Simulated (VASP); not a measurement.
# What revPBE and r²SCAN cost for ZrVH6

The system is a crystal of composition ZrVH6. A run at the r²SCAN level (8 atoms, 4×4×4 k mesh) took 58 s in VASP, with 1 MPI rank on an Intel Xeon 6975P-C (Granite Rapids). Every run below took under ten minutes.

Cell: 8 atoms, space group Fm-3m, edges of 5.234 Å, angles of 60°, 12.67 Å³ per atom. Single points with forces and stress, computed with VASP 6.6.1. Settings: no spin polarisation.
- revPBE-D4 (plane waves to 520 eV with PAW (H, V_sv, Zr_sv); 4×4×4 mesh): 19 s with 1 MPI rank on an Intel Xeon 6975P-C (Granite Rapids); no gap, pressure −0.8 GPa, largest force 2.151 eV/Å
- r²SCAN (plane waves to 520 eV with PAW (H, V_sv, Zr_sv); 4×4×4 mesh): 58 s with 1 MPI rank on an Intel Xeon 6975P-C (Granite Rapids); no gap, pressure −0.2 GPa, largest force 2.277 eV/Å
- r²SCAN (plane waves to 550 eV with PAW (H, V_sv, Zr_sv); 8×8×8 mesh): 7.2 min with 1 MPI rank on an Intel Xeon Platinum 8481C (Sapphire Rapids); no gap, pressure −0.1 GPa, largest force 2.275 eV/Å

With matching settings and hardware, r²SCAN (4×4×4 mesh) took about 3.0 times as long as revPBE-D4. No ratio to revPBE-D4 is drawn for r²SCAN (8×8×8 mesh), since the runs differ in hardware and settings. The forces show that the atoms are well away from equilibrium. The times of r²SCAN (4×4×4 mesh) and r²SCAN (8×8×8 mesh) include a first step with PBE, which took 14 s and 2.3 min.

Each step of the r²SCAN (4×4×4 mesh) run was launched with `mpirun -np 1 vasp_std > vasp.out`.

Times are wall-clock times, each measured once on a shared host, where other jobs can slow it. Results belong to these settings; their convergence is not shown here.
